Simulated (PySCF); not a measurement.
# The cost of calculations on CH8FPSi2

CH8FPSi2 (SMILES C[SiH](F)P[SiH3]) has 13 atoms, and is taken here as neutral and with spin multiplicity 1. A run at the MP2/def2-SVP level (122 basis functions) finished in 47 s in PySCF, on 1 thread of an Intel Xeon at 2.7 GHz.

Neighbour distances include: Si–P 2.23 to 2.24 Å, Si–F 1.62 Å, Si–C 1.89 Å, P–H 1.38 Å. Single points with forces, run with PySCF 2.14.0. Hardware for each run: 1 thread of an Intel Xeon at 2.7 GHz.
- PBE (6-31G**, 122 functions): 86 s; energy −1062.49130 hartree, HOMO–LUMO gap 5.55 eV, dipole 0.95 D
- TPSS (6-31G, 73 functions): 73 s; energy −1063.07324 hartree, HOMO–LUMO gap 5.85 eV, dipole 1.12 D
- HF (def2-SVP, 122 functions): 23 s; energy −1060.24849 hartree, HOMO–LUMO gap 13.65 eV, dipole 1.10 D
- B3LYP (6-31G*, 103 functions; Cartesian functions): 74 s; energy −1063.17959 hartree, HOMO–LUMO gap 7.10 eV, dipole 0.97 D
- PBE0 (def2-SVP, 122 functions): 74 s; energy −1062.25457 hartree, HOMO–LUMO gap 7.65 eV, dipole 0.97 D
- MP2 (def2-SVP, 122 functions; 17 frozen orbitals): 47 s; energy −1060.89753 hartree, correlation energy −0.64904 hartree

At the same numerical settings on the same kind of machine, MP2/def2-SVP took about 0.63 times as long as PBE0/def2-SVP. A ratio under one can come from fewer iterations or a quieter host.

The MP2/def2-SVP run was launched with `OMP_NUM_THREADS=1 python input.py`.

Times are wall-clock times, each measured once on a shared host, where other jobs can slow it. The results hold for the settings shown, and need not be converged.
